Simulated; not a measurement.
# The cost of calculations on Ni3Al

The system is a crystal of composition Ni3Al. A relaxation of cell and atoms at the r²SCAN level (4 atoms, 8×8×6 k mesh) took 4.9 min, on 4 threads of an Intel Xeon Platinum 8375C (Ice Lake). Every run below took under ten minutes.

Starting cell: 4 atoms, space group C2/m, edges of 2.557, 4.429 and 4.429 Å, angles of 99.6°, 90° and 106.8°, 11.82 Å³ per atom. Relaxations of cell and atoms, computed with an electronic-structure code. Each one ran with 4 threads of an Intel Xeon Platinum 8375C (Ice Lake).
- PBE (plane waves to 420 eV with PAW; 18×18×10 mesh; no spin polarisation; also fields on a grid): 3.4 min; relaxed volume 11.44 Å³/atom, no gap
- PBEsol (plane waves to 420 eV with PAW; 8×8×6 mesh; spin-polarised; also populations): 59 s; relaxed volume 10.99 Å³/atom, no gap
- r²SCAN (plane waves to 500 eV with PAW; 8×8×6 mesh; spin-polarised; also populations): 4.9 min; relaxed volume 11.05 Å³/atom, no gap

No ratio to PBE is drawn for r²SCAN, since the runs differ in settings.

The r²SCAN run was launched with `dft run input.yaml --threads 4 --pin off --max-ram 6144MiB --backend cpu --events-out ev --progress --plain --runs-dir out`.

Each time is the wall time of a single run on a shared host, where other jobs can slow it. The program was a development build of December 2026, and later builds may differ in speed. With spin, its times can include a search for a lower state. Some runs may not have reached the lowest state. The results hold for the settings shown, and need not be converged.
